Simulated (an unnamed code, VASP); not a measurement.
# BaHfS3 at 5 levels of theory: results, times and hardware

The system is a crystal of composition BaHfS3. A run at the HSE06 level (5 atoms, 4×4×4 k mesh) took 83 s in the unnamed code, on 4 threads of an Arm Neoverse V1.

Cell: 5 atoms, space group Pm-3m, edges of 4.994 Å, angles of 90°, 24.91 Å³ per atom. Single points with forces and stress, computed with the unnamed code. Settings: a 4×4×4 k mesh; no spin polarisation.

| Method | Basis | Gap (eV) | Pressure (GPa) | Wall time | Hardware | Notes |
| --- | --- | --- | --- | --- | --- | --- |
| PBE | PAW, 420 eV | 0.70 | 0.9 | 3.5 s | 4 threads, Arm Neoverse N1 | also fields on a grid |
| r²SCAN | PAW, 500 eV | 1.01 | 0.1 | 6.6 s | 2 threads, Arm Neoverse V2 |  |
| HF | PAW, 420 eV | 7.44 | 7.0 | 1.7 min | 4 threads, Arm Neoverse V1 | also bands on a path |
| HSE06 | PAW, 420 eV | 1.46 | −0.1 | 83 s | 4 threads, Arm Neoverse V1 | also bands on a path |
| PBE0 | PAW, 420 eV | 2.13 | −0.1 | 89 s | 4 threads, Arm Neoverse V1 | also bands on a path and fields on a grid |

At the same numerical settings on the same kind of machine, HSE06 took about 0.79 times as long as HF. A ratio under one can come from fewer iterations or a quieter host. No ratio to HF is drawn for PBE0, since the runs differ in settings. The gap is 0.76 eV wider with HSE06 than with PBE.

Starting cell: 5 atoms, edges of 5.012 Å, angles of 90°, 25.18 Å³ per atom. Relaxation of cell and atoms, run with VASP 6.6.1. Settings: plane waves to 550 eV with PAW (Ba_sv, Hf_pv, S); a 6×6×6 k mesh; no spin polarisation; r²SCAN with 1 MPI rank on an AMD EPYC (Zen 5). Result: relaxed volume 24.86 Å³/atom, gap 1.00 eV.

The HSE06 run was launched with `dft run input.yaml --threads 4 --pin off --max-ram 5529MiB --backend cpu --events-out ev --progress --plain --runs-dir out`.

Times are wall-clock times, each measured once on a host shared with other jobs, which makes it rough. The unnamed code was a development build of December 2026, and later builds may differ in speed. Gaps are read on the k mesh, which can miss the band edges. Results belong to these settings; their convergence is not shown here.
